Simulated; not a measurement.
# Timings for Pb31BiSe32: PBEsol and HSE06

The system is a supercell of composition Pb31BiSe32 with a charge of +1 per cell. A run at the HSE06 level (64 atoms, 1×1×1 shifted k mesh) took 54 s, on one NVIDIA GB200 GPU and 8 threads of an Arm Neoverse V2. Every run below took under a minute.

Cell: 64 atoms, edges of 12.200 Å, angles of 90°, 28.37 Å³ per atom. Single point with forces, populations and analysis of states, run with an electronic-structure code. Settings: plane waves to 420 eV with PAW; a 1×1×1 shifted k mesh; no spin polarisation; symmetry off. HSE06 took 54 s on one NVIDIA GB200 GPU and 8 threads of an Arm Neoverse V2. Result: gap 1.87 eV, largest force 0.049 eV/Å.

Starting cell: 64 atoms, edges of 12.200 Å, angles of 90°, 28.37 Å³ per atom. Its atoms' positions may differ from those above. Relaxation of the atoms, run with an electronic-structure code. Further output: populations. Settings: plane waves to 420 eV with PAW; a 1×1×1 shifted k mesh; no spin polarisation; symmetry off. PBEsol took 5.0 s on one NVIDIA GB200 GPU and 8 threads of an Arm Neoverse V2. Result: gap 1.26 eV.

The HSE06 run was launched with `dft run in.yaml --threads 8 --pin off --max-ram 118750MiB --runs-dir r --events-out ev --progress --plain --backend cuda --devices 0, --max-vram 170GiB`.

Times are wall-clock times, each measured once on a shared host, where other jobs can slow it. Other jobs may have used the GPU too. The times of the program are those of a development build of December 2026. Gaps lie between the cell's highest filled and lowest empty level on the k mesh. Results belong to these settings; their convergence is not shown here.
